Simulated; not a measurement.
# What PBE and HSE06 cost for Sn7NO16

The system is a supercell of composition Sn7NO16 with a charge of −1 per cell. A run at the HSE06 level (24 atoms, 1×1×1 shifted k mesh) finished in 12 s, on 8 threads of an Intel Xeon 6975P-C (Granite Rapids), building on an earlier run.

Cell: 24 atoms, edges of 6.827, 6.827 and 6.476 Å, angles of 90°, 12.58 Å³ per atom. Single points with forces, computed with an electronic-structure code. Settings: a 1×1×1 shifted k mesh; no spin polarisation. Each run used 8 threads of an Intel Xeon 6975P-C (Granite Rapids).

| Method | Basis | Gap (eV) | Largest force (eV/Å) | Wall time | Notes |
| --- | --- | --- | --- | --- | --- |
| PBE | PAW (an earlier set), 550 eV | 1.99 | 0.034 | 1.9 s |  |
| r²SCAN | PAW (an earlier set), 500 eV | 2.39 | 0.497 | 2.5 s |  |
| HSE06 | PAW (an earlier set), 420 eV | 3.72 | 1.601 | 12 s | started from an earlier run; also populations and analysis of states |

No ratio to PBE is drawn for r²SCAN or HSE06, since the runs differ in settings.

The HSE06 run was launched with `dft run input.yaml --threads 8 --pin off --max-ram 18841MiB --backend cpu --events-out ev --progress --plain --runs-dir out`.

Times are wall-clock times, each measured once on a host shared with other jobs, which makes it rough. The times of the program are those of a development build of December 2026. Gaps lie between the cell's highest filled and lowest empty level on the k mesh. The 1×1×1 mesh is coarse, and a denser one would cost more. Results belong to these settings; their convergence is not shown here.
